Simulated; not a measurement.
# The cost of calculations on P2S4

P2S4 has 6 atoms, and is taken here with a charge of +1 and with spin multiplicity 2. A run at the CCSD(T)/def2-SVP level (108 basis functions) needed 16 s, on 4 threads of an Arm Neoverse V1, building on an earlier run.

Neighbour distances: S–S 2.07 to 2.11 Å, P–S 2.05 to 2.12 Å. Single points, computed with an electronic-structure code. Settings: unrestricted; no search from other starts; started from an earlier run. Hardware for each run: 4 threads of an Arm Neoverse V1.

| Method | Basis | Energy (hartree) | Correlation energy (hartree) | Wall time | Notes |
| --- | --- | --- | --- | --- | --- |
| PBE-D4 | def2-TZVP (222 functions) | −2274.36307 | – | 6.0 s | also forces |
| r²SCAN-D4 | def2-TZVP (222 functions) | −2275.16140 | – | 14 s |  |
| B3LYP-D4 | def2-TZVP (222 functions) | −2275.42359 | – | 13 s |  |
| PBE0-D4 | def2-TZVP (222 functions) | −2274.51128 | – | 14 s |  |
| ωB97M-V | def2-TZVP (222 functions) | −2275.18299 | – | 30 s |  |
| MP2 | def2-TZVP (222 functions) | −2272.33487 | −0.92332 | 9.5 s | 30 frozen orbitals |
| CCSD(T) | def2-SVP (108 functions) | −2271.40772 | −0.81696 | 16 s | 30 frozen orbitals |

No ratio to PBE-D4/def2-TZVP is drawn for the higher levels, since the runs differ in settings. ⟨S²⟩ of the unrestricted determinant reaches 0.94, against 0.75 for a pure spin state.

The CCSD(T)/def2-SVP run was launched with `dft run in.yaml --threads 4 --pin off --events-out ev --progress --plain --max-ram 4787MiB`.

Each time is the wall time of a single run on a shared host, where other jobs can slow it. The times of the program are those of a development build of December 2026. The results hold for the settings shown, and need not be converged.
